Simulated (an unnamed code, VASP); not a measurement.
# Al2SnS4 at 2 levels of theory: results, times and hardware

The system is a crystal of composition Al2SnS4. A relaxation of cell and atoms at the r²SCAN+rVV10 level (7 atoms, 6×6×6 k mesh) finished in 58 min in VASP, with 1 MPI rank on an Intel Xeon.

Starting cell: 7 atoms, space group I-4, edges of 5.932 Å, angles of 115.1°, 115.1° and 98.7°, 22.37 Å³ per atom. Relaxation of cell and atoms, run with VASP 6.6.1. Settings: plane waves to 600 eV with PAW (Al, S, Sn_d); a 6×6×6 k mesh; no spin polarisation. r²SCAN+rVV10 took 58 min with 1 MPI rank on an Intel Xeon. Result: relaxed volume 22.98 Å³/atom, gap 2.05 eV.

The time of r²SCAN+rVV10 includes a first step with PBE, which took 1.7 min.

Starting cell: 7 atoms, space group P1, edges of 5.824, 5.972 and 5.862 Å, angles of 115°, 114° and 99.1°, 22.12 Å³ per atom. Relaxation of cell and atoms, computed with the unnamed code. Settings: plane waves to 420 eV with PAW; a 4×4×4 k mesh; no spin polarisation. PBEsol result: relaxed volume 22.41 Å³/atom, gap 1.83 eV.

Each step of the r²SCAN+rVV10 run was launched with `mpirun -np 1 vasp_std > vasp.out`.

Times are wall-clock times, each measured once on a host shared with other jobs, which makes it rough. Gaps are read on the k mesh, which can miss the band edges. The results hold for the settings shown, and need not be converged.
